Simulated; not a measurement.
# C2H6AlClO at 8 levels of theory: results, times and hardware

C2H6AlClO has 11 atoms, and is taken here as neutral and with spin multiplicity 1. A run at the CCSD(T)/def2-TZVPP level (261 basis functions) finished in 70 s, on 4 threads of an Intel Xeon Platinum 8488C (Sapphire Rapids). Every run below took under five minutes.

Neighbour distances include: Al–Cl 2.60 Å, C–Cl 1.84 Å, Al–O 1.70 Å, Al–C 1.94 to 1.95 Å. Single points, computed with an electronic-structure code. Hardware for each run: 4 threads of an Intel Xeon Platinum 8488C (Sapphire Rapids).

| Method | Basis | Energy (hartree) | Correlation energy (hartree) | HOMO–LUMO gap (eV) | Dipole (D) | Wall time | Notes |
| --- | --- | --- | --- | --- | --- | --- | --- |
| PBE-D4 | def2-TZVPP (261 functions) | −857.32637 | – | 5.17 | 1.32 | 1.8 s | also forces |
| r²SCAN-D4 | def2-TZVPP (261 functions) | −857.69800 | – | 5.77 | 1.43 | 2.7 s | also forces |
| B3LYP-D4 | def2-TZVPP (261 functions) | −857.89537 | – | 6.91 | 1.45 | 3.1 s | also forces |
| PBE0-D4 | def2-TZVPP (261 functions) | −857.39881 | – | 7.40 | – | 2.2 s |  |
| ωB97X-V | def2-TZVPP (261 functions) | −857.68113 | – | 11.74 | – | 4.4 s |  |
| B2PLYP | def2-TZVPP (261 functions) | −857.46848 | – | – | – | 3.4 s | 13 frozen orbitals |
| MP2 | def2-QZVPP (491 functions) | −856.62461 | −0.93032 | – | – | 14 s | 13 frozen orbitals |
| CCSD(T) | def2-TZVPP (261 functions) | −856.61116 | −0.94436 | – | – | 70 s | 13 frozen orbitals |

At the same numerical settings on the same kind of machine, r²SCAN-D4/def2-TZVPP took about 1.5 times as long as PBE-D4/def2-TZVPP, and B3LYP-D4/def2-TZVPP about 1.8 times. No ratio to PBE-D4/def2-TZVPP is drawn for the other higher levels, since the runs differ in settings.

The CCSD(T)/def2-TZVPP run was launched with `dft run in.yaml --threads 4 --pin off --events-out ev --progress --plain --max-ram 10444MiB`.

Times are wall-clock times, each measured once on a shared host, where other jobs can slow it. The times of the program are those of a development build of December 2026. Unless noted, its times include a search for a lower state from other starts. Results belong to these settings; their convergence is not shown here.
